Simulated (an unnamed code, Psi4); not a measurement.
How long does CCSD(T) take for CH5OSi?

CH5OSi (SMILES CO[SiH2+]) has 8 atoms, and is taken here with a charge of +1 and with spin multiplicity 1. A run at the CCSD(T)/def2-TZVPP level (174 basis functions) finished in 58 s in the unnamed code, on 2 threads of an AMD EPYC.

Neighbour distances: Si–O 1.55 Å, C–O 1.44 Å, Si–H 1.47 Å, C–H 1.09 Å. Single points, run with the unnamed code. Settings: def2-TZVPP (174 functions). Each one ran with 2 threads of an AMD EPYC.

Method     Energy (hartree)  Correlation energy (hartree)  HOMO–LUMO gap (eV)  Wall time  Notes
PBE-D4     −405.30981        –                             –                   6.0 s
r²SCAN-D4  −405.50607        –                             –                   8.6 s
B3LYP-D4   −405.63244        –                             –                   8.6 s
PBE0-D4    −405.34404        –                             6.81                8.1 s
ωB97M-V    −405.52654        –                             –                   18 s
CCSD(T)    −404.93568        −0.55674                      –                   58 s       7 frozen orbitals

With matching settings and hardware, r²SCAN-D4 took about 1.4 times as long as PBE-D4, ωB97M-V about 2.9 times and CCSD(T) about 9.6 times.

Another geometry was used too. Neighbour distances: Si–O 1.64 Å, C–O 1.41 Å, Si–H 1.49 to 1.50 Å, C–H 1.09 to 1.10 Å. Single points, computed with Psi4 1.11. Settings: 6-311+G** (104 functions).

Method     Energy (hartree)  HOMO–LUMO gap (eV)  Hardware                                        Notes
CAM-B3LYP  −405.49222        7.12                1 thread, Intel Xeon Platinum 8375C (Ice Lake)
B2PLYP     −405.30511        –                   1 thread, Intel Xeon at 2.7 GHz                 7 frozen orbitals; density fitting for correlation

The CCSD(T)/def2-TZVPP run was launched with:
    dft run in.yaml --threads 2 --pin off --events-out ev --progress --plain --max-ram 4352MiB

Times are wall-clock times, each measured once on a shared host, where other jobs can slow it. The times of the unnamed code are those of a development build of December 2026. Unless noted, its times include a search for a lower state from other starts. The results hold for the settings shown, and need not be converged.
